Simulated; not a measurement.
# Timings for CH3BF2: PBE, CCSD(T) and more

CH3BF2 has 7 atoms, and is taken here as neutral and with spin multiplicity 1. A run at the CCSD(T)/def2-TZVPP level (166 basis functions) finished in 37 s, on 2 threads of an Arm Neoverse V1. Every run below took under a minute.

Neighbour distances: B–F 1.27 Å, B–C 1.38 Å, F–H 0.95 Å, C–H 1.08 Å. No bond of normal length joins CH2BF and HF, which come within 1.96 Å. Single points, computed with an electronic-structure code. Hardware for each run: 2 threads of an Arm Neoverse V1.

| Method | Basis | Energy (hartree) | Correlation energy (hartree) | HOMO–LUMO gap (eV) | Wall time | Notes |
| --- | --- | --- | --- | --- | --- | --- |
| BLYP-D4 | def2-TZVPP (166 functions) | −264.52568 | – | – | 1.4 s |  |
| PBE-D4 | def2-TZVPP (166 functions) | −264.27793 | – | – | 1.3 s |  |
| B97M-V | def2-TZVPP (166 functions) | −264.49946 | – | – | 6.0 s |  |
| r²SCAN-D4 | def2-TZVPP (166 functions) | −264.43526 | – | – | 2.7 s |  |
| HF | STO-3G (23 functions) | −259.50812 | – | – | 0.10 s |  |
| B3LYP-D4 | def2-TZVPP (166 functions) | −264.57654 | – | – | 1.8 s |  |
| PBE0-D4 | def2-TZVPP (166 functions) | −264.28497 | – | 6.34 | 1.8 s |  |
| ωB97M-V | def2-TZVPP (166 functions) | −264.47697 | – | – | 6.0 s |  |
| PBE-QIDH | def2-TZVPP (166 functions) | −264.24797 | – | – | 3.1 s | 4 frozen orbitals |
| MP2 | def2-QZVPP (318 functions) | −264.14209 | −0.84424 | – | 11 s | 4 frozen orbitals |
| RPA@PBE | def2-TZVPP (166 functions) | −264.44942 | −1.20591 | – | 3.3 s | 4 frozen orbitals |
| CCSD(T) | def2-TZVPP (166 functions) | −264.10543 | −0.81997 | – | 37 s | 4 frozen orbitals |

With matching settings and hardware, PBE-QIDH/def2-TZVPP took about 2.4 times as long as PBE-D4/def2-TZVPP, RPA@PBE/def2-TZVPP about 2.5 times and CCSD(T)/def2-TZVPP about 28 times. No ratio to PBE-D4/def2-TZVPP is drawn for MP2/def2-QZVPP, since the runs differ in settings.

The CCSD(T)/def2-TZVPP run was launched with `dft run in.yaml --threads 2 --pin off --events-out ev --progress --plain --max-ram 4352MiB`.

Times are wall-clock times, each measured once on a shared host, where other jobs can slow it. The times of the program are those of a development build of December 2026. Unless noted, its times include a search for a lower state from other starts. The results hold for the settings shown, and need not be converged.
